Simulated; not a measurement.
# Timings for B12: PBE, CCSD(T) and more

B12 has 12 atoms, and is taken here as neutral and with spin multiplicity 3, which need not be its ground state. A run at the CCSD(T)/def2-SVP level (168 basis functions) finished in 2.9 min, on 4 threads of an Arm Neoverse V2, building on an earlier run. Every run below took under five minutes.

Neighbour distances: B–B 1.53 to 1.99 Å. Single points, computed with an electronic-structure code. Settings: unrestricted; no search from other starts; started from an earlier run. Each one ran with 4 threads of an Arm Neoverse V2.
- PBE-D4 (def2-TZVP, 372 functions): 11 s; energy −297.54258 hartree
- r²SCAN-D4 (def2-TZVP, 372 functions): 21 s; energy −297.80293 hartree
- HF (def2-TZVP, 372 functions): 40 s; energy −295.84200 hartree
- BHLYP-D4 (def2-TZVP, 372 functions): 87 s; energy −297.78416 hartree
- PBE0-D4 (def2-TZVP, 372 functions): 26 s; energy −297.57056 hartree
- CCSD(T) (def2-SVP, 168 functions; 12 frozen orbitals): 2.9 min; energy −296.63431 hartree, correlation energy −1.10613 hartree

No ratio to PBE-D4/def2-TZVP is drawn for the higher levels, because of different settings or a start from an earlier run. ⟨S²⟩ of the unrestricted determinant reaches 2.24, against 2.00 for a pure spin state. The T1 diagnostic reaches 0.064, so coupled cluster is less dependable here than usual.

The CCSD(T)/def2-SVP run was launched with `dft run in.yaml --threads 4 --pin off --events-out ev --progress --plain --max-ram 6963MiB`.

Times are wall-clock times, each measured once on a host shared with other jobs, which makes it rough. The program was a development build of December 2026, and later builds may differ in speed. Results belong to these settings; their convergence is not shown here.
